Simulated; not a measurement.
AlGeSiH3 at 2 levels of theory: results, times and hardware

AlGeSiH3 has 6 atoms, and is taken here as neutral and with spin multiplicity 1. A run at the r²SCAN-D4/def2-SVP level (83 basis functions) needed 7.5 s, on 1 thread of an AMD EPYC (Zen 3).

Neighbour distances: Al–Ge 2.39 Å, Al–Si 2.38 Å, Ge–H 1.70 to 1.73 Å, Si–H 1.56 Å. Single points, computed with an electronic-structure code. Each run used 1 thread of an AMD EPYC (Zen 3).

Method     Basis                    Energy (hartree)  Wall time  Notes
r²SCAN-D4  def2-SVP (83 functions)  −2610.12011       7.5 s      no search from other starts
HF         STO-3G (39 functions)    −2577.91356       1.2 s

No cost ratio is given, since the runs differ in settings.

The r²SCAN-D4/def2-SVP run was launched with:
    dft run input.yaml --threads 1 --pin off --max-ram 2610MiB --events-out events.jsonl --progress --plain --runs-dir runs

Times are wall-clock times, each measured once on a shared host, where other jobs can slow it. The program was a development build of December 2026, and later builds may differ in speed. Unless noted, its times include a search for a lower state from other starts. Results belong to these settings; their convergence is not shown here.
